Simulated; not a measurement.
# The cost of calculations on C2H3FGaNS

C2H3FGaNS has 9 atoms, and is taken here with a charge of +1 and with spin multiplicity 2. A run at the PBE0/pcseg-2 level (239 basis functions) needed 8.0 s, on 4 threads of an Arm Neoverse V1. Every run below took under ten seconds.

Neighbour distances include: Ga–N 1.83 Å, C–S 1.72 Å, C–F 1.36 Å, C–N 1.19 Å. Single point with forces, computed with an electronic-structure code. Settings: 6-31G* (112 functions); unrestricted. r²SCANh took 7.0 s on 4 threads of an Arm Neoverse V1. Result: energy −2554.81824 hartree.

Another geometry was used too. Neighbour distances include: Ga–N 1.81 Å, C–S 1.63 Å, C–F 1.42 Å, C–N 1.16 Å. The geometry need not be a minimum. Single point, run with an electronic-structure code. Settings: pcseg-2 (239 functions); unrestricted. PBE0 took 8.0 s on 4 threads of an Arm Neoverse V1. Result: energy −2554.80081 hartree.

The PBE0/pcseg-2 run was launched with `dft run in.yaml --threads 4 --pin off --events-out ev --progress --plain --max-ram 10444MiB`.

Each time is the wall time of a single run on a host shared with other jobs, which makes it rough. The times of the program are those of a development build of December 2026. Unless noted, its times include a search for a lower state from other starts. The results hold for the settings shown, and need not be converged.
